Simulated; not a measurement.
Timings for K2Te: PBE, CCSD(T) and more

K2Te has 3 atoms, and is taken here with a charge of −1 and with spin multiplicity 2. A run at the CCSD(T)/def2-TZVPD level (131 basis functions) needed 33 s, on 4 threads of an Arm Neoverse V1, building on an earlier run. Every run below took under a minute.

Neighbour distances: K–Te 3.11 Å. Single points, run with an electronic-structure code. Settings: def2-TZVPD (131 functions); unrestricted; core potential. Each run used 4 threads of an Arm Neoverse V1.

Method     Energy (hartree)  Correlation energy (hartree)  Wall time  Notes
PBE-D4     −1467.53238       –                             2.9 s      no search from other starts; started from an earlier run
r²SCAN-D4  −1468.00439       –                             9.0 s      no search from other starts; started from an earlier run
PBE0-D4    −1467.64339       –                             25 s
CCSD(T)    −1466.21701       −0.81687                      33 s       14 frozen orbitals; no search from other starts; started from an earlier run

No ratio to PBE-D4 is drawn for r²SCAN-D4, PBE0-D4 or CCSD(T), because of different settings or a start from an earlier run. The highest filled level lies above zero in at least one run, where the extra charge is then held only by the finite basis. The T1 diagnostic reaches 0.051, so coupled cluster is less dependable here than usual.

The CCSD(T) run was launched with:
    dft run in.yaml --threads 4 --pin off --events-out ev --progress --plain --max-ram 3916MiB

Each time is the wall time of a single run on a host shared with other jobs, which makes it rough. The times of the program are those of a development build of December 2026. Unless noted, its times include a search for a lower state from other starts. The results hold for the settings shown, and need not be converged.
